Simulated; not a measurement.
The cost of calculations on CHCl2F

CHCl2F has 5 atoms, and is taken here as neutral and with spin multiplicity 1. A run at the CCSD(T)/def2-TZVPP level (160 basis functions) took 32 s, on 2 threads of an Arm Neoverse V1. Every run below took under a minute.

Neighbour distances: C–Cl 1.68 Å, F–H 0.95 Å. No bond of normal length joins CCl2 and HF, which come within 1.79 Å. Single points, computed with an electronic-structure code. Each run used 2 threads of an Arm Neoverse V1.

Method     Basis                       Energy (hartree)  Correlation energy (hartree)  HOMO–LUMO gap (eV)  Wall time  Notes
LDA        def2-TZVPP (160 functions)  −1054.98077       –                             –                   0.85 s
PBE-D4     def2-TZVPP (160 functions)  −1058.43551       –                             –                   1.4 s
B97M-V     def2-TZVPP (160 functions)  −1058.66510       –                             –                   4.9 s
r²SCAN-D4  def2-TZVPP (160 functions)  −1058.81740       –                             –                   3.1 s
HF         STO-3G (29 functions)       −1044.98447       –                             –                   0.10 s
B3LYP-D4   def2-TZVPP (160 functions)  −1058.97868       –                             –                   2.0 s
PBE0-D4    def2-TZVPP (160 functions)  −1058.49979       –                             4.27                1.9 s
ωB97M-V    def2-TZVPP (160 functions)  −1058.85663       –                             –                   6.5 s
B2PLYP     def2-TZVPP (160 functions)  −1058.59596       –                             –                   4.0 s      12 frozen orbitals
MP2        def2-QZVPP (284 functions)  −1057.76632       −0.86880                      –                   9.5 s      12 frozen orbitals
RPA@PBE    def2-TZVPP (160 functions)  −1058.07850       −1.27021                      –                   3.4 s      12 frozen orbitals
CCSD(T)    def2-TZVPP (160 functions)  −1057.73252       −0.86693                      –                   32 s       12 frozen orbitals

On like hardware and at like settings, B2PLYP/def2-TZVPP took about 3.0 times as long as PBE-D4/def2-TZVPP, RPA@PBE/def2-TZVPP about 2.5 times and CCSD(T)/def2-TZVPP about 24 times. No ratio to PBE-D4/def2-TZVPP is drawn for MP2/def2-QZVPP, since the runs differ in settings.

The CCSD(T)/def2-TZVPP run was launched with:
    dft run in.yaml --threads 2 --pin off --events-out ev --progress --plain --max-ram 4352MiB

Each time is the wall time of a single run on a shared host, where other jobs can slow it. The program was a development build of December 2026, and later builds may differ in speed. Unless noted, its times include a search for a lower state from other starts. Results belong to these settings; their convergence is not shown here.
